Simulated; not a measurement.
# Timings for CH3BBrFSi: r²SCAN, CCSD(T) and more

CH3BBrFSi (SMILES FB(Br)C=[SiH2]) has 8 atoms, and is taken here as neutral and with spin multiplicity 1. A run at the CCSD(T)/def2-SVP level (107 basis functions) took 13 s, on 2 threads of an Arm Neoverse V1.

Neighbour distances include: B–Br 1.94 Å, Si–C 1.73 Å, B–F 1.33 Å, B–C 1.52 Å. Single points, run with an electronic-structure code. Each run used 2 threads of an Arm Neoverse V1.
- MP2 (def2-TZVPP, 225 functions; 17 frozen orbitals): 6.3 s; energy −3026.12228 hartree, correlation energy −0.89573 hartree
- CCSD(T) (def2-SVP, 107 functions; 17 frozen orbitals): 13 s; energy −3025.38827 hartree, correlation energy −0.77410 hartree

No cost ratio is given, since the runs differ in settings.

Another geometry was used too. Neighbour distances include: B–Br 1.90 Å, Si–C 1.78 Å, B–F 1.34 Å, B–C 1.50 Å. Single point, run with an electronic-structure code. Settings: def2-SVP (107 functions); no search from other starts. r²SCAN-D4 took 2.1 s on 2 threads of an Arm Neoverse V1. Result: energy −3027.66700 hartree.

The CCSD(T)/def2-SVP run was launched with `dft run input.yaml --threads 2 --pin off --max-ram 4350MiB --events-out events.jsonl --progress --plain --runs-dir runs`.

Each time is the wall time of a single run on a host shared with other jobs, which makes it rough. The program was a development build of December 2026, and later builds may differ in speed. Unless noted, its times include a search for a lower state from other starts. The results hold for the settings shown, and need not be converged.
